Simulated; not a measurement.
# The cost of calculations on K2F2

K2F2 has 4 atoms, and is taken here with a charge of +1 and with spin multiplicity 4, which need not be its ground state. A geometry optimisation at the PBE0-D4/def2-TZVP level (128 basis functions) needed 83 s, on 2 threads of an Arm Neoverse V1.

Neighbour distances at the start: K–K 4.63 Å, K–F 2.51 Å. Geometry optimisation, run with an electronic-structure code. Settings: def2-TZVP (128 functions); unrestricted; no search from other starts. PBE0-D4 took 83 s on 2 threads of an Arm Neoverse V1. Result: energy −1398.71256 hartree.

The geometry is the same as at the start above. Single point with forces, run with an electronic-structure code. Settings: def2-mTZVP (74 functions); unrestricted; no search from other starts. wPBEh took 9.5 s on 2 threads of an Arm Neoverse V1. Result: energy −1398.71324 hartree.

The PBE0-D4/def2-TZVP run was launched with `dft run in.yaml --threads 2 --pin off --events-out ev --progress --plain --max-ram 4352MiB`.

Times are wall-clock times, each measured once on a shared host, where other jobs can slow it. The program was a development build of December 2026, and later builds may differ in speed. Results belong to these settings; their convergence is not shown here.
